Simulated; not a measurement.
# SiN2H2F2: results and run times by method

SiN2H2F2 (SMILES F[Si]1(F)[N-][NH2+]1) has 7 atoms, and is taken here as neutral and with spin multiplicity 1. A run at the r²SCAN-D4/def2-SVP level (84 basis functions) finished in 0.92 s, on 1 thread of an AMD EPYC 9R45 (Zen 5). Every run below took under ten seconds.

Neighbour distances: Si–F 1.60 Å, Si–N 1.64 to 1.89 Å, N–N 1.51 Å, N–H 1.02 Å. Single points, run with an electronic-structure code. Each run used 1 thread of an AMD EPYC 9R45 (Zen 5).

| Method | Basis | Energy (hartree) | Wall time | Notes |
| --- | --- | --- | --- | --- |
| r²SCAN-D4 | def2-SVP (84 functions) | −599.40654 | 0.92 s | no search from other starts |
| HF | STO-3G (31 functions) | −590.23990 | 0.12 s |  |

No cost ratio is given, since the runs differ in settings.

The r²SCAN-D4/def2-SVP run was launched with `dft run input.yaml --threads 1 --pin off --max-ram 2610MiB --events-out events.jsonl --progress --plain --runs-dir runs`.

Each time is the wall time of a single run on a shared host, where other jobs can slow it. The program was a development build of December 2026, and later builds may differ in speed. Unless noted, its times include a search for a lower state from other starts. Results belong to these settings; their convergence is not shown here.
